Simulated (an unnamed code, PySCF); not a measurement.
How long does CCSD(T) take for CH5MoNO2?

CH5MoNO2 (SMILES [CH3][Mo]([NH2])(=[O])=[O]) has 10 atoms, and is taken here as neutral and with spin multiplicity 1. A run at the CCSD(T)/def2-TZVPP level (250 basis functions) needed 3.2 min in the unnamed code, on 4 threads of an AMD EPYC 9R14 (Zen 4).

Neighbour distances include: Mo–O 1.68 Å, Mo–N 1.92 Å, Mo–C 2.11 Å, N–H 1.01 Å. Single points, run with the unnamed code. Settings: core potential. Hardware for each run: 4 threads of an AMD EPYC 9R14 (Zen 4).

Method     Basis                       Energy (hartree)  Correlation energy (hartree)  HOMO–LUMO gap (eV)  Dipole (D)  Wall time  Notes
LDA        def2-TZVPP (250 functions)  −312.77282        –                             4.35                –           1.1 s
BLYP-D4    def2-TZVPP (250 functions)  −314.73178        –                             4.33                –           1.8 s
B97M-V     def2-TZVPP (250 functions)  −314.72183        –                             4.85                –           5.5 s
r²SCAN-D4  def2-TZVPP (250 functions)  −314.69410        –                             4.72                3.93        3.0 s      also forces
HSE06-D4   def2-TZVPP (250 functions)  −314.46582        –                             5.74                –           2.4 s
LC-ωPBE    def2-TZVPP (250 functions)  −314.60849        –                             11.61               –           1.9 s
PBE0-D4    def2-TZVPP (250 functions)  −314.47833        –                             6.53                –           2.2 s
B2PLYP     def2-TZVPP (250 functions)  −314.51799        –                             –                   –           4.4 s      4 frozen orbitals
MP2        def2-QZVPP (459 functions)  −314.25322        −1.60689                      –                   –           14 s       4 frozen orbitals
RPA@PBE    def2-TZVPP (250 functions)  −314.69909        −2.15234                      –                   –           4.5 s      4 frozen orbitals
CCSD(T)    def2-TZVPP (250 functions)  −314.14504        −1.51529                      –                   –           3.2 min    4 frozen orbitals

With matching settings and hardware, B2PLYP/def2-TZVPP took about 4.2 times as long as LDA/def2-TZVPP, RPA@PBE/def2-TZVPP about 4.3 times and CCSD(T)/def2-TZVPP about 180 times. No ratio to LDA/def2-TZVPP is drawn for r²SCAN-D4/def2-TZVPP or MP2/def2-QZVPP, since the runs differ in settings.

Neighbour distances include: Mo–O 1.68 Å, Mo–N 1.92 Å, Mo–C 2.11 Å, N–H 1.01 Å. Single points with forces, computed with PySCF 2.14.0. Each run used 1 thread of an Intel Xeon at 2.5 GHz (Skylake/Cascade Lake).

Method  Basis                      Energy (hartree)  Correlation energy (hartree)  HOMO–LUMO gap (eV)  Dipole (D)  Notes
TPSS    STO-3G (52 functions)      −4180.95305       –                             4.34                2.50
HF      def2-SVP (112 functions)   −312.28895        –                             13.55               4.58        core potential
PBE0    def2-SVP (112 functions)   −314.14823        –                             6.57                4.13        core potential
MP2     def2-TZVP (194 functions)  −314.03103        −1.41303                      –                   –           4 frozen orbitals; core potential

The CCSD(T)/def2-TZVPP run was launched with:
    dft run in.yaml --threads 4 --pin off --events-out ev --progress --plain --max-ram 10444MiB

Times are wall-clock times, each measured once on a host shared with other jobs, which makes it rough. The unnamed code was a development build of December 2026, and later builds may differ in speed. Unless noted, its times include a search for a lower state from other starts. The results hold for the settings shown, and need not be converged.
